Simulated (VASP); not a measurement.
# How long does r²SCAN take for GeP4?

The system is a crystal of composition GeP4. A run at the r²SCAN level (5 atoms, 8×8×12 k mesh) finished in 9.5 min in VASP, with 1 MPI rank on an Intel Xeon. Every run below took under ten minutes.

Cell: 5 atoms, space group Cmmm, edges of 5.145, 5.145 and 3.418 Å, angles of 90°, 90° and 97.2°, 17.95 Å³ per atom. Single points with forces and stress, run with VASP 6.6.1. Settings: an 8×8×12 k mesh; no spin polarisation.
- PBE (plane waves to 520 eV with PAW (Ge_d, P)): 3.5 min with 1 MPI rank on an Intel Xeon Platinum 8259CL (Cascade Lake); no gap, pressure −0.1 GPa, largest force 0.049 eV/Å
- r²SCAN (plane waves to 550 eV with PAW (Ge_d, P); also fields on a grid): 9.5 min with 1 MPI rank on an Intel Xeon; no gap, pressure −1.7 GPa, largest force 0.266 eV/Å

No ratio is drawn from the two times, since the runs differ in hardware and settings. The time of r²SCAN includes a first step with PBE, which took 2.5 min.

Each step of the r²SCAN run was launched with `mpirun -np 1 vasp_std > vasp.out`.

Each time is the wall time of a single run on a shared host, where other jobs can slow it. The results hold for the settings shown, and need not be converged.
